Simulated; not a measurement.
C36H26 at 2 levels of theory: results, times and hardware

C36H26 has 62 atoms, and is taken here with a charge of +1 and with spin multiplicity 2. A run at the PBE0-D4/def2-SVP level (634 basis functions) finished in 8.0 s, on one NVIDIA H100 GPU and 2 threads of an AMD EPYC 7R13 (Zen 3). Every run below took under ten seconds.

Neighbour distances: C–C 1.40 to 1.48 Å, C–H 1.10 Å. Single points, computed with an electronic-structure code. Settings: def2-SVP (634 functions); unrestricted; no search from other starts; density fitting. Hardware for each run: one NVIDIA H100 GPU and 2 threads of an AMD EPYC 7R13 (Zen 3).

Method   Energy (hartree)  Wall time  Notes
PBE-D4   −1384.62561       8.0 s      started from an earlier run
PBE0-D4  −1384.73711       8.0 s

No cost ratio is given, since the runs differ in settings.

The PBE0-D4 run was launched with:
    dft run in.yaml --threads 2 --pin off --events-out ev --progress --plain --max-ram 32768MiB --backend cuda --devices 0, --max-vram 18GiB

Times are wall-clock times, each measured once on a shared host, where other jobs can slow it. Other jobs may have used the GPU too. The program was a development build of December 2026, and later builds may differ in speed. Results belong to these settings; their convergence is not shown here.
